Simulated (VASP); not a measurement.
# PdHgGe at 2 levels of theory: results, times and hardware

The system is a crystal of composition PdHgGe. A run at the HSE06 level (6 atoms, 3×3×1 k mesh) finished in 15 min in VASP, with 1 MPI rank on an AMD EPYC 7R13 (Zen 3).

Cell: 6 atoms, space group P6_3/mmc, edges of 4.255, 4.255 and 8.507 Å, angles of 90°, 90° and 120°, 22.23 Å³ per atom. Single points with forces and stress, run with VASP 6.6.1. Settings: no spin polarisation.

| Method | Basis | k mesh | Gap (eV) | Pressure (GPa) | Largest force (eV/Å) | Wall time | Hardware |
| --- | --- | --- | --- | --- | --- | --- | --- |
| PBE | PAW (Ge_d, Hg, Pd), 500 eV | 9×9×4 | none | 0.5 | 0.003 | 4.9 min | 1 MPI rank, Intel Xeon |
| HSE06 | PAW (Ge_d, Hg, Pd), 410 eV | 3×3×1 | none | −3.7 | 0.322 | 15 min | 1 MPI rank, AMD EPYC 7R13 (Zen 3) |

No ratio is drawn from the two times, since the runs differ in hardware and settings. The time of HSE06 includes a first step with PBE, which took 16 s. A busy host probably lengthened the run of HSE06.

Each step of the HSE06 run was launched with `mpirun -np 1 vasp_std > vasp.out`.

Each time is the wall time of a single run on a shared host, where other jobs can slow it. The 3×3×1 mesh is coarse, and a denser one would cost more. The results hold for the settings shown, and need not be converged.
